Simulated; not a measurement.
# SiN3H6: results and run times by method

SiN3H6 (SMILES N[Si](N)=[NH2+]) has 10 atoms, and is taken here with a charge of +1 and with spin multiplicity 1. A run at the CCSD(T)/def2-SVP level (90 basis functions) took 12 s, on 1 thread of an Intel Xeon at 2.5 GHz (Skylake/Cascade Lake). Every run below took under a minute.

Neighbour distances: Si–N 1.66 Å, N–H 1.01 Å. Single points, computed with an electronic-structure code. Each one ran with 1 thread of an Intel Xeon at 2.5 GHz (Skylake/Cascade Lake).
- PBE0 (def2-TZVPD, 208 functions; also forces): 19 s; energy −456.98242 hartree, HOMO–LUMO gap 8.11 eV
- MP2 (def2-TZVPP, 219 functions; 8 frozen orbitals): 13 s; energy −456.47986 hartree, correlation energy −0.73381 hartree
- CCSD(T) (def2-SVP, 90 functions; 8 frozen orbitals): 12 s; energy −456.07158 hartree, correlation energy −0.64055 hartree

No ratio to PBE0/def2-TZVPD is drawn for MP2/def2-TZVPP or CCSD(T)/def2-SVP, since the runs differ in settings.

Another geometry was used too. Neighbour distances: Si–N 1.67 Å, N–H 1.01 Å. Single point, run with an electronic-structure code. Settings: def2-SVP (90 functions); no search from other starts. r²SCAN-D4 took 3.6 s on 1 thread of an Intel Xeon at 2.5 GHz (Skylake/Cascade Lake). Result: energy −456.86858 hartree.

The CCSD(T)/def2-SVP run was launched with `dft run input.yaml --threads 1 --pin off --max-ram 2610MiB --events-out events.jsonl --progress --plain --runs-dir runs`.

Each time is the wall time of a single run on a shared host, where other jobs can slow it. The program was a development build of December 2026, and later builds may differ in speed. Unless noted, its times include a search for a lower state from other starts. Results belong to these settings; their convergence is not shown here.
